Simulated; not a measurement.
# What PBE and HSE06 cost for Al3BP4

The system is a crystal of composition Al3BP4. A run at the HSE06 level (8 atoms, 4×4×4 k mesh) finished in 3.3 min, on 4 threads of an Intel Xeon at 2.5 GHz (Skylake/Cascade Lake). Every run below took under five minutes.

Cell: 8 atoms, space group R3m, edges of 12.490 Å, angles of 17.1°, 18.40 Å³ per atom. Single points with forces, stress and bands on a path, computed with an electronic-structure code. Settings: no spin polarisation. Hardware for each run: 4 threads of an Intel Xeon at 2.5 GHz (Skylake/Cascade Lake).
- PBE (plane waves to 420 eV with PAW; 8×8×8 mesh; also fields on a grid): 13 s; gap 1.18 eV, pressure 1.3 GPa, largest force 0.138 eV/Å
- r²SCAN (plane waves to 500 eV with PAW; 8×8×8 mesh; also fields on a grid): 22 s; gap 1.43 eV, pressure 0.0 GPa, largest force 0.004 eV/Å
- HSE06 (plane waves to 420 eV with PAW; 4×4×4 mesh): 3.3 min; gap 1.89 eV, pressure −0.2 GPa, largest force 0.147 eV/Å
- PBE0 (plane waves to 420 eV with PAW; 4×4×4 mesh): 3.6 min; gap 2.59 eV, pressure −0.4 GPa, largest force 0.145 eV/Å

No ratio to PBE is drawn for r²SCAN, HSE06 or PBE0, since the runs differ in settings.

Starting cell: 8 atoms, space group R3m, edges of 12.552 Å, angles of 17.1°, 18.64 Å³ per atom. Relaxation of cell and atoms, computed with an electronic-structure code. Settings: plane waves to 500 eV with PAW; an 8×8×8 k mesh; no spin polarisation. r²SCAN took 59 s on 4 threads of an Intel Xeon at 2.5 GHz (Skylake/Cascade Lake). Result: relaxed volume 18.40 Å³/atom, gap 1.43 eV.

The HSE06 run was launched with `dft run input.yaml --threads 4 --pin off --max-ram 6451MiB --backend cpu --events-out ev --progress --plain --runs-dir out`.

Each time is the wall time of a single run on a shared host, where other jobs can slow it. The times of the program are those of a development build of December 2026. Gaps are read on the k mesh, which can miss the band edges. Results belong to these settings; their convergence is not shown here.
